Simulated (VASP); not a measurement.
# What PBE and HSE06 cost for CmMn

The system is a crystal of composition CmMn. A run at the HSE06 level (2 atoms, 6×6×6 k mesh) took 48 min in VASP, with 4 MPI ranks on an Intel Xeon Platinum 8559C (Emerald Rapids).

Cell: 2 atoms, space group Pm-3m, edges of 3.571 Å, angles of 90°, 22.77 Å³ per atom. Single points with populations, computed with VASP 6.6.1. Settings: a 6×6×6 k mesh; spin-polarised.
- PBE+U (plane waves to 500 eV with PAW (Cm, Mn_pv); U = 4 eV on Cm; symmetry off): 4.6 min with 1 MPI rank on an Intel Xeon; no gap, pressure −1.4 GPa, net moment 4.09 μB
- HSE06 (plane waves to 400 eV with PAW (Cm, Mn_pv)): 48 min with 4 MPI ranks on an Intel Xeon Platinum 8559C (Emerald Rapids); no gap, pressure 4.3 GPa, net moment 2.91 μB

No cost ratio is given, since the runs differ in hardware and settings. The time of HSE06 includes a first step with PBE, which took 50 s.

Each step of the HSE06 run was launched with `mpirun -np 4 vasp_std > vasp.out`.

Each time is the wall time of a single run on a shared host, where other jobs can slow it. Some runs may not have reached the lowest state. Results belong to these settings; their convergence is not shown here.
